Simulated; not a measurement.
# CNNaSe: results and run times by method

CNNaSe has 4 atoms, and is taken here as neutral and with spin multiplicity 1. A run at the CCSD(T)/def2-TZVPP level (142 basis functions) took 67 s, on 1 thread of an AMD EPYC (Zen 3).

Neighbour distances include: Na–Se 2.73 Å, N–Se 1.78 Å, Na–N 2.22 Å, Na–C 2.38 Å. Single points, computed with an electronic-structure code. Each one ran with 1 thread of an AMD EPYC (Zen 3).

| Method | Basis | Energy (hartree) | Wall time | Notes |
| --- | --- | --- | --- | --- |
| r²SCAN-D4 | def2-SVP (75 functions) | −2656.18079 | 4.8 s | no search from other starts |
| HF | STO-3G (37 functions) | −2624.55753 | 0.99 s |  |

No ratio is drawn from the two times, since the runs differ in settings.

Another geometry was used too. Neighbour distances include: Na–Se 2.73 Å, N–Se 1.88 Å, Na–N 2.42 Å, Na–C 2.83 Å. Single point, computed with an electronic-structure code. Settings: def2-TZVPP (142 functions). CCSD(T) (12 frozen orbitals) took 67 s on 1 thread of an AMD EPYC (Zen 3). Result: energy −2654.86525 hartree, correlation energy −0.80939 hartree.

The CCSD(T)/def2-TZVPP run was launched with `dft run input.yaml --threads 1 --pin off --max-ram 2610MiB --events-out events.jsonl --progress --plain --runs-dir runs`.

Times are wall-clock times, each measured once on a shared host, where other jobs can slow it. The program was a development build of December 2026, and later builds may differ in speed. Unless noted, its times include a search for a lower state from other starts. The results hold for the settings shown, and need not be converged.
